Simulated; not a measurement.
# What PBE and PBE0 cost for Sr3Te2

Sr3Te2 has 5 atoms, and is taken here with a charge of −1 and with spin multiplicity 2. A run at the PBE0-D4/def2-TZVPD level (217 basis functions) took 20 s, on 4 threads of an Arm Neoverse V2. Every run below took under a minute.

Neighbour distances: Sr–Te 3.15 Å, Sr–Sr 3.91 to 3.92 Å. Single points, run with an electronic-structure code. Settings: def2-TZVPD (217 functions); unrestricted; no search from other starts; core potential. Hardware for each run: 4 threads of an Arm Neoverse V2.

| Method | Energy (hartree) | Wall time | Notes |
| --- | --- | --- | --- |
| PBE-D4 | −628.45288 | 9.0 s | started from an earlier run |
| r²SCAN-D4 | −628.71578 | 25 s | started from an earlier run |
| PBE0-D4 | −628.47367 | 20 s |  |

No ratio to PBE-D4 is drawn for r²SCAN-D4 or PBE0-D4, because of different settings or a start from an earlier run. The highest filled level lies above zero in at least one run, where the extra charge is then held only by the finite basis. ⟨S²⟩ of the unrestricted determinant reaches 1.39, against 0.75 for a pure spin state.

The PBE0-D4 run was launched with `dft run in.yaml --threads 4 --pin off --events-out ev --progress --plain --max-ram 4787MiB`.

Times are wall-clock times, each measured once on a shared host, where other jobs can slow it. The program was a development build of December 2026, and later builds may differ in speed. The results hold for the settings shown, and need not be converged.
